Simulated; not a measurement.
# The cost of calculations on C3H3BrClF

C3H3BrClF (SMILES FC(Br)=CCCl) has 9 atoms, and is taken here as neutral and with spin multiplicity 1. A run at the CCSD(T)/def2-SVP level (121 basis functions) needed 23 s, on 2 threads of an Intel Xeon at 2.7 GHz. Every run below took under a minute.

Neighbour distances include: C–Br 1.89 Å, C–Cl 1.82 Å, C–F 1.33 Å, C–C 1.35 to 1.48 Å. Single points, computed with an electronic-structure code. Each one ran with 2 threads of an Intel Xeon at 2.7 GHz.
- MP2 (def2-TZVPP, 256 functions; 18 frozen orbitals): 13 s; energy −3247.96340 hartree, correlation energy −1.20046 hartree
- CCSD(T) (def2-SVP, 121 functions; 18 frozen orbitals): 23 s; energy −3247.04801 hartree, correlation energy −1.01747 hartree

No ratio is drawn from the two times, since the runs differ in settings.

Another geometry was used too. Neighbour distances include: C–Br 1.89 Å, C–Cl 1.80 Å, C–F 1.33 Å, C–C 1.32 to 1.48 Å. Single point, run with an electronic-structure code. Settings: def2-SVP (121 functions); no search from other starts. r²SCAN-D4 took 2.3 s on 2 threads of an Intel Xeon at 2.7 GHz. Result: energy −3249.52282 hartree.

The CCSD(T)/def2-SVP run was launched with `dft run input.yaml --threads 2 --pin off --max-ram 4350MiB --events-out events.jsonl --progress --plain --runs-dir runs`.

Times are wall-clock times, each measured once on a shared host, where other jobs can slow it. The times of the program are those of a development build of December 2026. Unless noted, its times include a search for a lower state from other starts. Results belong to these settings; their convergence is not shown here.
